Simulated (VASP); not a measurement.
# How long does r²SCAN take for NdS?

The system is a crystal of composition NdS. A run at the r²SCAN level (2 atoms, 4×4×4 k mesh) took 2.3 min in VASP, with 1 MPI rank on an Intel Xeon Platinum 8488C (Sapphire Rapids). Every run below took under five minutes.

Cell: 2 atoms, space group Fm-3m, edges of 4.017 Å, angles of 60°, 22.92 Å³ per atom. Single points with populations, computed with VASP 6.6.1. Settings: spin-polarised. Hardware for each run: 1 MPI rank on an Intel Xeon Platinum 8488C (Sapphire Rapids).

| Method | Basis | k mesh | Gap (eV) | Pressure (GPa) | Net moment (μB) | Wall time |
| --- | --- | --- | --- | --- | --- | --- |
| PBE | PAW (Nd, S), 520 eV | 8×8×8 | none | 4.2 | 3.61 | 95 s |
| r²SCAN | PAW (Nd, S), 800 eV | 4×4×4 | none | 5.1 | 3.80 | 2.3 min |

No cost ratio is given, since the runs differ in settings. The time of r²SCAN includes a first step with PBE, which took 48 s.

Each step of the r²SCAN run was launched with `mpirun -np 1 vasp_std > vasp.out`.

Each time is the wall time of a single run on a shared host, where other jobs can slow it. The 4×4×4 mesh is coarse, and a denser one would cost more. Some runs may not have reached the lowest state. The results hold for the settings shown, and need not be converged.
